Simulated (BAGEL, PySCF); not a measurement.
# The cost of calculations on SiH3SeCl

SiH3SeCl (SMILES Cl[SiH2][SeH]) has 6 atoms, and is taken here as neutral and with spin multiplicity 1. A run at the G₀W₀@TPSSh/cc-pV(T+d)Z level (163 basis functions) took 81 s in PySCF, on 1 thread of an Arm Neoverse V2.

Neighbour distances: Si–Se 2.27 Å, Si–Cl 2.05 Å, Se–H 1.47 Å, Si–H 1.48 Å. The geometry need not be a minimum. Single points, computed with PySCF 2.14.0.

| Method | Basis | Energy (hartree) | HOMO–LUMO gap (eV) | Dipole (D) | Wall time | Hardware | Notes |
| --- | --- | --- | --- | --- | --- | --- | --- |
| BLYP | aug-cc-pVDZ (117 functions) | −3159.16161 | 5.68 | 2.08 | 16 s | 1 thread, Arm Neoverse V2 | density fitting |
| MN15-L-D3(0) | cc-pVDZ-PP (74 functions) | −1123.10141 | 5.76 | 1.72 | 24 s | 1 thread, Arm Neoverse V1 | density fitting with def2-universal-jkfit; core potential |
| G₀W₀@TPSSh | cc-pV(T+d)Z (163 functions) | – | 10.80 | – | 81 s | 1 thread, Arm Neoverse V2 |  |

No ratio to BLYP/aug-cc-pVDZ is drawn for MN15-L-D3(0)/cc-pVDZ-PP or G₀W₀@TPSSh/cc-pV(T+d)Z, since the runs differ in hardware or settings. The GW gap is that between quasiparticle levels.

The geometry is the same as above. Single points, run with BAGEL 1.2.2. Settings: def2-SVPD (116 functions); density fitting with qzvpp-jkfit. Each run used 1 thread of an Arm Neoverse V1.

| Method | Energy (hartree) | HOMO–LUMO gap (eV) | Dipole (D) | Wall time |
| --- | --- | --- | --- | --- |
| HF | −3149.57463 | 11.78 | 1.94 | 3.3 s |
| B3LYP | −3152.66782 | 6.37 | 1.66 | 14 s |

At the same numerical settings on the same kind of machine, B3LYP took about 4.2 times as long as HF.

The G₀W₀@TPSSh/cc-pV(T+d)Z run was launched with `OMP_NUM_THREADS=1 python calc.py`.

Each time is the wall time of a single run on a shared host, where other jobs can slow it. The results hold for the settings shown, and need not be converged.
